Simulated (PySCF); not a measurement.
# C7H13NO2Si at 2 levels of theory: results, times and hardware

C7H13NO2Si (SMILES CO[SiH2]OC.c1ccncc1) has 24 atoms, and is taken here as neutral and with spin multiplicity 1. A run at the ωB97X-D3(BJ)/ma-def2-SVP level (267 basis functions) finished in 34 s in PySCF, on 1 thread of an Arm Neoverse V1. Every run below took under a minute.

Neighbour distances include: Si–O 1.66 Å, C–O 1.40 to 1.41 Å, C–N 1.33 Å, C–C 1.39 to 1.40 Å. No bond of normal length joins C2H8O2Si and C5H5N, which come within 2.43 Å. Single points, computed with PySCF 2.14.0 (with in-house routines). Settings: density fitting. Each one ran with 1 thread of an Arm Neoverse V1.

| Method | Basis | Energy (hartree) | HOMO–LUMO gap (eV) | Dipole (D) | Wall time |
| --- | --- | --- | --- | --- | --- |
| BP86-D3(BJ) | 6-31G (129 functions) | −769.14467 | 3.95 | 1.29 | 26 s |
| ωB97X-D3(BJ) | ma-def2-SVP (267 functions) | −769.08792 | 10.98 | 1.35 | 34 s |

No cost ratio is given, since the runs differ in settings.

Times are wall-clock times, each measured once on a host shared with other jobs, which makes it rough. The results hold for the settings shown, and need not be converged.
